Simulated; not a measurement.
# How long does r²SCAN take for CrPdN2?

The system is a crystal of composition CrPdN2. A run at the r²SCAN level (4 atoms, 12×12×8 k mesh) finished in 2.2 min, on 1 thread of an Arm Neoverse V2.

Cell: 4 atoms, space group P-4m2, edges of 3.101, 3.101 and 4.820 Å, angles of 90°, 11.59 Å³ per atom. Single points with forces, stress and populations, computed with an electronic-structure code. Settings: a 12×12×8 k mesh; spin-polarised. Each run used 1 thread of an Arm Neoverse V2.
- PBE (plane waves to 420 eV with PAW; also bands on a path, DOS, Bader charges and fields on a grid): 2.5 min; no gap, pressure 0.0 GPa, largest force 0.002 eV/Å, net moment 0.28 μB
- r²SCAN (plane waves to 500 eV with PAW): 2.2 min; no gap, pressure −1.3 GPa, largest force 0.110 eV/Å, net moment 0.16 μB

No ratio is drawn from the two times, since the runs differ in settings.

The r²SCAN run was launched with `dft run input.yaml --threads 1 --pin off --max-ram 2560MiB --backend cpu --events-out ev --progress --plain --runs-dir out`.

Times are wall-clock times, each measured once on a host shared with other jobs, which makes it rough. The program was a development build of December 2026, and later builds may differ in speed. With spin, its times can include a search for a lower state. Some runs may not have reached the lowest state. The results hold for the settings shown, and need not be converged.
